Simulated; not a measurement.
# Timings for CH6N2: r²SCAN, CCSD(T) and more

CH6N2 (SMILES C[N-][NH3+]) has 9 atoms, and is taken here as neutral and with spin multiplicity 1. A run at the CCSD(T)/def2-TZVP level (129 basis functions) finished in 44 s, on 1 thread of an AMD EPYC (Zen 3). Every run below took under a minute.

Neighbour distances: N–N 1.40 Å, C–N 1.42 Å, N–H 1.02 to 1.07 Å, C–H 1.08 to 1.12 Å. Single points, run with an electronic-structure code. Hardware for each run: 1 thread of an AMD EPYC (Zen 3).
- r²SCAN-D4 (def2-SVP, 72 functions; no search from other starts): 4.8 s; energy −150.89489 hartree
- HF (STO-3G, 21 functions): 0.49 s; energy −148.20616 hartree

No cost ratio is given, since the runs differ in settings. A busy host probably lengthened the run of r²SCAN-D4/def2-SVP.

Another geometry was used too. Neighbour distances: N–N 1.39 Å, C–N 1.42 Å, N–H 1.02 to 1.06 Å, C–H 1.10 to 1.13 Å. Single point, computed with an electronic-structure code. Settings: def2-TZVP (129 functions). CCSD(T) (3 frozen orbitals) took 44 s on 1 thread of an AMD EPYC (Zen 3). Result: energy −150.84367 hartree, correlation energy −0.65510 hartree.

The CCSD(T)/def2-TZVP run was launched with `dft run input.yaml --threads 1 --pin off --max-ram 2610MiB --events-out events.jsonl --progress --plain --runs-dir runs`.

Each time is the wall time of a single run on a shared host, where other jobs can slow it. The program was a development build of December 2026, and later builds may differ in speed. Unless noted, its times include a search for a lower state from other starts. The results hold for the settings shown, and need not be converged.
